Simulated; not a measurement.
# The cost of calculations on C3H4ClFSi

C3H4ClFSi (SMILES CC#C[SiH](F)Cl) has 10 atoms, and is taken here as neutral and with spin multiplicity 1. A run at the CCSD(T)/def2-SVP level (112 basis functions) needed 18 s, on 2 threads of an Intel Xeon at 2.7 GHz. Every run below took under a minute.

Neighbour distances include: Si–Cl 2.07 Å, Si–F 1.63 Å, Si–C 1.81 Å, C–C 1.23 to 1.45 Å. Single points, run with an electronic-structure code. Each run used 2 threads of an Intel Xeon at 2.7 GHz.

| Method | Basis | Energy (hartree) | Correlation energy (hartree) | Wall time | Notes |
| --- | --- | --- | --- | --- | --- |
| MP2 | def2-TZVPP (264 functions) | −965.02549 | −1.02521 | 13 s | 14 frozen orbitals |
| CCSD(T) | def2-SVP (112 functions) | −964.34358 | −0.86820 | 18 s | 14 frozen orbitals |

No cost ratio is given, since the runs differ in settings.

Another geometry was used too. Neighbour distances include: Si–Cl 2.01 Å, Si–F 1.61 Å, Si–C 1.84 Å, C–C 1.21 to 1.44 Å. Single point, computed with an electronic-structure code. Settings: def2-SVP (112 functions); no search from other starts. r²SCAN-D4 took 2.6 s on 2 threads of an Intel Xeon at 2.7 GHz. Result: energy −965.75587 hartree.

The CCSD(T)/def2-SVP run was launched with `dft run input.yaml --threads 2 --pin off --max-ram 4350MiB --events-out events.jsonl --progress --plain --runs-dir runs`.

Times are wall-clock times, each measured once on a host shared with other jobs, which makes it rough. The times of the program are those of a development build of December 2026. Unless noted, its times include a search for a lower state from other starts. Results belong to these settings; their convergence is not shown here.
